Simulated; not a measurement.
# What r²SCAN and PBE0 cost for C2H9Si2

C2H9Si2 (SMILES C[SiH](C)[SiH2+]) has 13 atoms, and is taken here with a charge of +1 and with spin multiplicity 1. A run at the PBE0/def2-TZVPD level (241 basis functions) needed 8.7 s, on 2 threads of an Arm Neoverse N1. Every run below took under ten seconds.

Neighbour distances: Si–Si 2.40 Å, Si–C 1.90 Å, Si–H 1.47 Å, C–H 1.09 Å. Single points, computed with an electronic-structure code. Hardware for each run: 2 threads of an AMD EPYC 7R43 (Zen 3).
- r²SCAN-D4 (def2-SVP, 109 functions; no search from other starts): 1.7 s; energy −659.95818 hartree
- HF (STO-3G, 37 functions): 0.18 s; energy −651.09701 hartree

No cost ratio is given, since the runs differ in settings.

Another geometry was used too. Neighbour distances: Si–Si 2.34 Å, Si–C 1.88 to 1.89 Å, Si–H 1.50 Å, C–H 1.10 Å. Single point, run with an electronic-structure code. Settings: def2-TZVPD (241 functions). PBE0 took 8.7 s on 2 threads of an Arm Neoverse N1. Result: energy −659.99228 hartree.

The PBE0/def2-TZVPD run was launched with `dft run input.yaml --threads 2 --pin off --max-ram 4350MiB --events-out events.jsonl --progress --plain --runs-dir runs`.

Times are wall-clock times, each measured once on a shared host, where other jobs can slow it. The times of the program are those of a development build of December 2026. Unless noted, its times include a search for a lower state from other starts. The results hold for the settings shown, and need not be converged.
